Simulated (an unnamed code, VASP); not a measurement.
SnSi48H16Cl4 at 5 levels of theory: results, times and hardware

The system is a slab of composition SnSi48H16Cl4. A run at the HSE06-D3(BJ) level (69 atoms, 1×1×1 k mesh) took 6.5 s in the unnamed code, on one NVIDIA H100 GPU and 4 threads of an AMD EPYC 7R13 (Zen 3).

Cell: 69 atoms, edges of 10.862, 10.862 and 23.428 Å, angles of 90°. Single points, run with the unnamed code. Settings: a 1×1×1 k mesh; no spin polarisation. Each run used one NVIDIA H100 GPU and 4 threads of an AMD EPYC 7R13 (Zen 3).

Method        Basis        Gap (eV)  Largest force (eV/Å)  Wall time  Notes
LDA           PAW, 420 eV  0.43      0.441                 1.6 s      also forces
PBE           PAW, 420 eV  0.48      0.381                 1.7 s      also forces
r²SCAN        PAW, 500 eV  0.62      0.485                 3.7 s      also forces
HSE06-D3(BJ)  PAW, 420 eV  0.98      –                     6.5 s

No ratio to PBE is drawn for r²SCAN or HSE06-D3(BJ), since the runs differ in settings. The gap is 0.50 eV wider with HSE06-D3(BJ) than with PBE.

The cell is the same as above. Single points with forces and stress, computed with VASP 6.6.1. Settings: a 1×1×1 k mesh; no spin polarisation.

Method        Basis                          Gap (eV)  Largest force (eV/Å)  Hardware                                              Notes
PBE-D4        PAW (Cl, H, Si, Sn_d), 400 eV  –         0.343                 1 MPI rank, Intel Xeon (Emerald Rapids)
r²SCAN        PAW (Cl, H, Si, Sn_d), 440 eV  0.63      0.499                 1 MPI rank, Intel Xeon
HSE06-D3(BJ)  PAW (Cl, H, Si, Sn_d), 400 eV  1.00      0.577                 1 × NVIDIA H100 + 4 MPI ranks, AMD EPYC 7R13 (Zen 3)  PRECFOCK = Fast

Each step of the HSE06-D3(BJ) (VASP) run was launched with:
    mpirun -np 4 vasp_gam > vasp.out

Each time is the wall time of a single run on a host shared with other jobs, which makes it rough. Other jobs may have used the GPU too. The unnamed code was a development build of December 2026, and later builds may differ in speed. Gaps lie between the cell's highest filled and lowest empty level on the k mesh. Results belong to these settings; their convergence is not shown here.
